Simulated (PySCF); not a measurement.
# C11H15NO2 at 3 levels of theory: results, times and hardware

C11H15NO2 (SMILES CCOC1Cc2ccncc2C(C)O1) has 29 atoms, and is taken here as neutral and with spin multiplicity 1. An NMR calculation at the B3LYP/pcSseg-1 level (313 basis functions) finished in 1.8 min in PySCF, on 1 thread of an Intel Xeon Platinum 8375C (Ice Lake).

Neighbour distances: C–O 1.40 to 1.43 Å, C–N 1.32 Å, C–C 1.38 to 1.53 Å, C–H 1.08 to 1.10 Å. NMR calculations, run with PySCF 2.14.0 (with in-house routines). Settings: pcSseg-1 (313 functions); density fitting. Each one ran with 1 thread of an Intel Xeon Platinum 8375C (Ice Lake).

| Method | Mean C shielding (ppm) | Mean H shielding (ppm) | HOMO–LUMO gap (eV) | Wall time |
| --- | --- | --- | --- | --- |
| PBE | 89.3 | 27.85 | 4.11 | 3.0 min |
| B3LYP | 87.4 | 28.08 | 6.16 | 1.8 min |
| PBE0 | 93.6 | 27.96 | 6.61 | 1.9 min |

With matching settings and hardware, PBE0 took about 0.65 times as long as PBE. A ratio under one can come from fewer iterations or a quieter host.

Each time is the wall time of a single run on a shared host, where other jobs can slow it. Results belong to these settings; their convergence is not shown here.
